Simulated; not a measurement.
# C3H9InTe at 3 levels of theory: results, times and hardware

C3H9InTe has 14 atoms, and is taken here with a charge of −1 and with spin multiplicity 2. A run at the B3LYP-D4/def2-TZVPD level (307 basis functions) needed 4.4 s, on one NVIDIA H100 GPU and 2 threads of an AMD EPYC 7R13 (Zen 3), building on an earlier run.

Neighbour distances: In–Te 2.74 Å, C–Te 2.20 Å, In–C 2.18 to 2.19 Å, C–H 1.10 to 1.11 Å. Single points, run with an electronic-structure code. Settings: def2-TZVPD (307 functions); unrestricted; no search from other starts; core potential. Hardware for each run: one NVIDIA H100 GPU and 2 threads of an AMD EPYC 7R13 (Zen 3).
- PBE-D4 (started from an earlier run): 5.0 s; energy −577.80037 hartree
- B3LYP-D4 (started from an earlier run): 4.4 s; energy −578.15401 hartree
- PBE0-D4: 8.5 s; energy −577.83335 hartree

No ratio to PBE-D4 is drawn for B3LYP-D4 or PBE0-D4, because of different settings or a start from an earlier run. The highest filled level lies above zero in at least one run, where the extra charge is then held only by the finite basis.

The B3LYP-D4 run was launched with `dft run in.yaml --threads 2 --pin off --events-out ev --progress --plain --max-ram 32768MiB --backend cuda --devices 0, --max-vram 18GiB`.

Times are wall-clock times, each measured once on a shared host, where other jobs can slow it. Other jobs may have used the GPU too. The times of the program are those of a development build of December 2026. The results hold for the settings shown, and need not be converged.
